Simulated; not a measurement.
# The cost of calculations on NiBi

The system is a crystal of composition NiBi. A relaxation of cell and atoms at the r²SCAN level (4 atoms, 12×12×12 k mesh) finished in 3.6 min, on 1 thread of an Intel Xeon Platinum 8259CL (Cascade Lake). Every run below took under five minutes.

Starting cell: 4 atoms, space group Fd-3m, edges of 4.835 Å, angles of 60°, 19.98 Å³ per atom. Relaxations of cell and atoms, run with an electronic-structure code. Settings: a 12×12×12 k mesh; no spin polarisation.
- PBE (plane waves to 420 eV with PAW): 88 s on 1 thread of an AMD EPYC 7R43 (Zen 3); relaxed volume 20.86 Å³/atom, no gap
- r²SCAN (plane waves to 500 eV with PAW): 3.6 min on 1 thread of an Intel Xeon Platinum 8259CL (Cascade Lake); relaxed volume 20.31 Å³/atom, no gap

No ratio is drawn from the two times, since the runs differ in hardware and settings.

The r²SCAN run was launched with `dft run input.yaml --threads 1 --pin off --max-ram 2560MiB --backend cpu --events-out ev --progress --plain --runs-dir out`.

Each time is the wall time of a single run on a host shared with other jobs, which makes it rough. The times of the program are those of a development build of December 2026. The results hold for the settings shown, and need not be converged.
